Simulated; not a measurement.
# Timings for C30H22: PBE and PBE0

C30H22 (SMILES c1ccc(-c2ccc(-c3ccc(-c4ccc(-c5ccccc5)cc4)cc3)cc2)cc1) has 52 atoms, and is taken here as neutral and with spin multiplicity 3, which need not be its ground state. A run at the PBE0-D4/def2-TZVP level (1062 basis functions) needed 27 s, on one NVIDIA H100 GPU and 2 threads of an AMD EPYC 7R13 (Zen 3). Every run below took under a minute.

Neighbour distances: C–C 1.39 to 1.48 Å, C–H 1.09 Å. Single points, run with an electronic-structure code. Settings: def2-TZVP (1062 functions); unrestricted; no search from other starts; density fitting. Hardware for each run: one NVIDIA H100 GPU and 2 threads of an AMD EPYC 7R13 (Zen 3).
- PBE-D4 (started from an earlier run): 14 s; energy −1155.35112 hartree
- PBE0-D4: 27 s; energy −1155.43513 hartree

No cost ratio is given, since the runs differ in settings.

The PBE0-D4 run was launched with `dft run in.yaml --threads 2 --pin off --events-out ev --progress --plain --max-ram 32768MiB --backend cuda --devices 0, --max-vram 18GiB`.

Each time is the wall time of a single run on a host shared with other jobs, which makes it rough. Other jobs may have used the GPU too. The times of the program are those of a development build of December 2026. Results belong to these settings; their convergence is not shown here.
